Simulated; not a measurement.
Timings for NaPH2: PBE, full CI and more

NaPH2 has 4 atoms, and is taken here as neutral and with spin multiplicity 1. A run at the full CI/6-31G level (30 basis functions) needed 62 s, on 1 thread of an AMD EPYC 7B13 (Zen 3).

Neighbour distances: P–H 1.42 to 1.43 Å. No bond of normal length joins PH2 and Na, which come within 3.69 Å. Single points, run with an electronic-structure code. Settings: 6-31G (30 functions). Hardware for each run: 1 thread of an AMD EPYC 7B13 (Zen 3).

Method    Energy (hartree)  Correlation energy (hartree)  Wall time  Notes
LDA       −502.59286        –                             2.4 s      unrestricted
PBE       −504.45641        –                             5.5 s      unrestricted
r²SCAN    −504.67543        –                             12 s       unrestricted
HF        −503.65101        –                             0.51 s     unrestricted
B3LYP     −504.76819        –                             8.0 s      unrestricted
PBE0      −504.49590        –                             9.0 s      unrestricted
ωB97M-V   −504.67416        –                             34 s       unrestricted
B2PLYP    −504.44266        –                             8.0 s      10 frozen orbitals; unrestricted
RPA@PBE   −503.78155        −0.16200                      6.0 s      10 frozen orbitals; unrestricted
CCSD(T)   −503.71740        −0.06639                      2.0 s      10 frozen orbitals; unrestricted
CCSDT     −503.70693        −0.08178                      5.5 s      10 frozen orbitals; unrestricted; no search from other starts; also forces
CCSDT(Q)  −503.71812        −0.06711                      4.7 s      10 frozen orbitals; unrestricted
CCSDTQ    −503.70704        −0.08190                      11 s       10 frozen orbitals
full CI   −503.71679        –                             62 s       10 frozen orbitals

With matching settings and hardware, full CI took about 5.9 times as long as CCSDTQ. ⟨S²⟩ of the unrestricted determinant reaches 1.01, against 0.00 for a pure spin state. CCSDT(Q) lies 0.72 millihartree below CCSD(T).

The full CI run was launched with:
    dft run in.yaml --threads 1 --pin off --events-out ev --progress --plain --max-ram 2393MiB

Each time is the wall time of a single run on a host shared with other jobs, which makes it rough. The program was a development build of December 2026, and later builds may differ in speed. Unless noted, its times include a search for a lower state from other starts. The results hold for the settings shown, and need not be converged.
